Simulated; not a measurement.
# What PBE and B3LYP cost for BSiH3O

BSiH3O has 6 atoms, and is taken here as neutral and with spin multiplicity 1. A geometry optimisation at the B3LYP/def2-TZVP level (117 basis functions) needed 26 s, on 2 threads of an Arm Neoverse V2.

Neighbour distances at the start: Si–O 1.51 Å, B–Si 1.96 Å, Si–H 1.08 Å, B–H 1.17 Å. Geometry optimisation, run with an electronic-structure code. Settings: def2-TZVP (117 functions). B3LYP took 26 s on 2 threads of an Arm Neoverse V2. Result: energy −391.42828 hartree, dipole 1.15 D.

Neighbour distances at the start: Si–O 1.52 Å, B–Si 2.00 Å, Si–H 1.55 Å, B–H 1.15 to 1.19 Å. Geometry optimisation, computed with an electronic-structure code. Settings: def2-SVP (61 functions). PBE-D4 took 10 s on 2 threads of an Arm Neoverse V1. Result: energy −390.90575 hartree, dipole 0.56 D.

The B3LYP/def2-TZVP run was launched with `dft run input.yaml --threads 2 --pin off --max-ram 3072MiB --backend cpu --events-out ev --progress --plain --runs-dir out`.

Times are wall-clock times, each measured once on a host shared with other jobs, which makes it rough. The times of the program are those of a development build of December 2026. Unless noted, its times include a search for a lower state from other starts. Results belong to these settings; their convergence is not shown here.
